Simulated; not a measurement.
Timings for C2H5FZn: LDA, CCSD(T) and more

C2H5FZn (SMILES FC[CH2][ZnH]) has 9 atoms, and is taken here as neutral and with spin multiplicity 1. A run at the CCSD(T)/def2-TZVPP level (227 basis functions) needed 1.7 min, on 4 threads of an Arm Neoverse V2. Every run below took under five minutes.

Neighbour distances include: Zn–C 1.97 Å, C–F 1.42 Å, C–C 1.50 Å, Zn–H 1.54 Å. Single points, computed with an electronic-structure code. Each run used 4 threads of an Arm Neoverse V2.

Method      Basis                       Energy (hartree)  Correlation energy (hartree)  HOMO–LUMO gap (eV)  Dipole (D)  Wall time  Notes
LDA         def2-TZVPP (227 functions)  −1954.22866       –                             5.35                –           0.95 s
revPBE-D4   def2-TZVPP (227 functions)  −1958.34945       –                             5.41                –           1.4 s
B97M-V      def2-TZVPP (227 functions)  −1958.12017       –                             5.72                –           7.5 s
r²SCAN-D4   def2-TZVPP (227 functions)  −1958.40549       –                             6.00                2.00        3.6 s      also forces
HSE06-D4    def2-TZVPP (227 functions)  −1958.05887       –                             6.49                –           2.6 s
PBE0-D4     def2-TZVPP (227 functions)  −1958.06998       –                             7.25                –           2.2 s
r²SCAN0-D4  def2-TZVPP (227 functions)  −1958.34562       –                             7.65                –           3.7 s
PBE-QIDH    def2-TZVPP (227 functions)  −1957.79552       –                             –                   –           4.4 s      12 frozen orbitals
MP2         def2-QZVPP (421 functions)  −1957.17619       −1.19848                      –                   –           15 s       12 frozen orbitals
RPA@PBE     def2-TZVPP (227 functions)  −1957.47733       −1.62067                      –                   –           4.2 s      12 frozen orbitals
CCSD(T)     def2-TZVPP (227 functions)  −1957.05986       −1.13133                      –                   –           1.7 min    12 frozen orbitals

On like hardware and at like settings, PBE-QIDH/def2-TZVPP took about 3.0 times as long as revPBE-D4/def2-TZVPP, RPA@PBE/def2-TZVPP about 2.9 times and CCSD(T)/def2-TZVPP about 71 times. No ratio to revPBE-D4/def2-TZVPP is drawn for r²SCAN-D4/def2-TZVPP or MP2/def2-QZVPP, since the runs differ in settings.

The CCSD(T)/def2-TZVPP run was launched with:
    dft run in.yaml --threads 4 --pin off --events-out ev --progress --plain --max-ram 10444MiB

Times are wall-clock times, each measured once on a host shared with other jobs, which makes it rough. The program was a development build of December 2026, and later builds may differ in speed. Unless noted, its times include a search for a lower state from other starts. The results hold for the settings shown, and need not be converged.
